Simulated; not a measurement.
# CH5MoNOS2 at 2 levels of theory: results, times and hardware

CH5MoNOS2 has 11 atoms, and is taken here as neutral and with spin multiplicity 3, which need not be its ground state. A run at the r²SCAN-D4/def2-SVP level (134 basis functions) finished in 11 s, on 2 threads of an Arm Neoverse V1. Every run below took under a minute.

Neighbour distances include: Mo–S 2.17 Å, Mo–O 1.73 Å, Mo–N 1.74 Å, C–O 1.38 Å. No bond of normal length joins CH3MoNOS and H2S, which come within 2.75 Å. Single points, computed with an electronic-structure code. Settings: unrestricted. Each one ran with 2 threads of an Arm Neoverse V1.

| Method | Basis | Energy (hartree) | Wall time | Notes |
| --- | --- | --- | --- | --- |
| r²SCAN-D4 | def2-SVP (134 functions) | −1035.17930 | 11 s | no search from other starts; core potential |
| HF | STO-3G (65 functions) | −4890.23127 | 51 s |  |

No ratio is drawn from the two times, since the runs differ in settings. ⟨S²⟩ of the unrestricted determinant reaches 3.05, against 2.00 for a pure spin state.

The r²SCAN-D4/def2-SVP run was launched with `dft run input.yaml --threads 2 --pin off --max-ram 6090MiB --events-out events.jsonl --progress --plain --runs-dir runs`.

Each time is the wall time of a single run on a shared host, where other jobs can slow it. The program was a development build of December 2026, and later builds may differ in speed. Unless noted, its times include a search for a lower state from other starts. Results belong to these settings; their convergence is not shown here.
